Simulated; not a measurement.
# FeCl3: results and run times by method

FeCl3 has 4 atoms, and is taken here as neutral and with spin multiplicity 6, which need not be its ground state. A run at the CCSD(T)/def2-SVP level (85 basis functions) finished in 6.0 s, on 4 threads of an Intel Xeon Platinum 8559C (Emerald Rapids), building on an earlier run. Every run below took under ten seconds.

Neighbour distances: Fe–Cl 2.15 Å. Single points, run with an electronic-structure code. Settings: unrestricted; no search from other starts. Each one ran with 4 threads of an Intel Xeon Platinum 8559C (Emerald Rapids).

| Method | Basis | Energy (hartree) | Correlation energy (hartree) | Wall time | Notes |
| --- | --- | --- | --- | --- | --- |
| PBE-D4 | def2-TZVP (156 functions) | −2643.72162 | – | 1.4 s | started from an earlier run |
| r²SCAN-D4 | def2-TZVP (156 functions) | −2644.41441 | – | 3.5 s | started from an earlier run |
| HF | STO-3G (45 functions) | −2613.04473 | – | 0.25 s |  |
| HSE06-D4 | def2-TZVP (156 functions) | −2643.79797 | – | 2.7 s | started from an earlier run |
| PBE0-D4 | def2-TZVP (156 functions) | −2643.82666 | – | 2.9 s | started from an earlier run |
| ωB97M-V | def2-TZVP (156 functions) | −2644.34808 | – | 7.5 s | started from an earlier run |
| MP2 | def2-TZVP (156 functions) | −2642.09189 | −0.95751 | 1.9 s | 20 frozen orbitals; started from an earlier run |
| RPA@PBE | def2-TZVP (156 functions) | −2642.58963 | −1.65012 | 2.8 s | 20 frozen orbitals; started from an earlier run |
| CCSD(T) | def2-SVP (85 functions) | −2641.20489 | −0.72967 | 6.0 s | 20 frozen orbitals; started from an earlier run |

No ratio to PBE-D4/def2-TZVP is drawn for the higher levels, because of different settings or a start from an earlier run.

Another geometry was used too. Neighbour distances: Fe–Cl 2.14 Å. Single points, run with an electronic-structure code. Settings: def2-TZVP (156 functions); unrestricted; no search from other starts; started from an earlier run. Each one ran with 4 threads of an Arm Neoverse V1.

| Method | Energy (hartree) | Wall time | Notes |
| --- | --- | --- | --- |
| PBE-D4 | −2643.72174 | 2.5 s |  |
| PBE-QIDH | −2643.39465 | 6.0 s | 20 frozen orbitals |

No ratio is drawn from the two times, because of a start from an earlier run.

The CCSD(T)/def2-SVP run was launched with `dft run in.yaml --threads 4 --pin off --events-out ev --progress --plain --max-ram 3916MiB`.

Each time is the wall time of a single run on a shared host, where other jobs can slow it. The program was a development build of December 2026, and later builds may differ in speed. The results hold for the settings shown, and need not be converged.
